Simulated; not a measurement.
# Pb2Te4 at 3 levels of theory: results, times and hardware

Pb2Te4 has 6 atoms, and is taken here as neutral and with spin multiplicity 1. A run at the PBE0-D4/def2-TZVP level (300 basis functions) needed 18 s, on 4 threads of an Arm Neoverse V2. Every run below took under a minute.

Neighbour distances: Pb–Te 3.02 to 3.17 Å, Te–Te 2.76 to 3.33 Å. Single points, run with an electronic-structure code. Settings: def2-TZVP (300 functions); no search from other starts; core potential. Hardware for each run: 4 threads of an Arm Neoverse V2.

| Method | Energy (hartree) | HOMO–LUMO gap (eV) | Wall time | Notes |
| --- | --- | --- | --- | --- |
| PBE-D4 | −1458.18892 | 1.03 | 7.0 s | started from an earlier run |
| r²SCAN-D4 | −1458.71791 | 1.20 | 17 s | started from an earlier run |
| PBE0-D4 | −1458.17781 | 2.39 | 18 s |  |

No ratio to PBE-D4 is drawn for r²SCAN-D4 or PBE0-D4, because of different settings or a start from an earlier run.

The PBE0-D4 run was launched with `dft run in.yaml --threads 4 --pin off --events-out ev --progress --plain --max-ram 6963MiB`.

Each time is the wall time of a single run on a host shared with other jobs, which makes it rough. The program was a development build of December 2026, and later builds may differ in speed. The results hold for the settings shown, and need not be converged.
